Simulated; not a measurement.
CHGaGeO at 2 levels of theory: results, times and hardware

CHGaGeO has 5 atoms, and is taken here as neutral and with spin multiplicity 1. A run at the r²SCAN-D4/def2-SVP level (97 basis functions) finished in 1.5 s, on 2 threads of an Arm Neoverse V2.

Neighbour distances include: Ge–O 1.82 Å, Ga–O 2.06 Å, Ge–C 1.92 Å, Ga–C 2.17 Å. Single points, run with an electronic-structure code. Each run used 2 threads of an Arm Neoverse V2.

Method     Basis                    Energy (hartree)  Wall time  Notes
r²SCAN-D4  def2-SVP (97 functions)  −4115.05526       1.5 s      no search from other starts
HF         STO-3G (47 functions)    −4064.33008       1.3 s

No ratio is drawn from the two times, since the runs differ in settings.

The r²SCAN-D4/def2-SVP run was launched with:
    dft run input.yaml --threads 2 --pin off --max-ram 4350MiB --events-out events.jsonl --progress --plain --runs-dir runs

Times are wall-clock times, each measured once on a host shared with other jobs, which makes it rough. The program was a development build of December 2026, and later builds may differ in speed. Unless noted, its times include a search for a lower state from other starts. The results hold for the settings shown, and need not be converged.
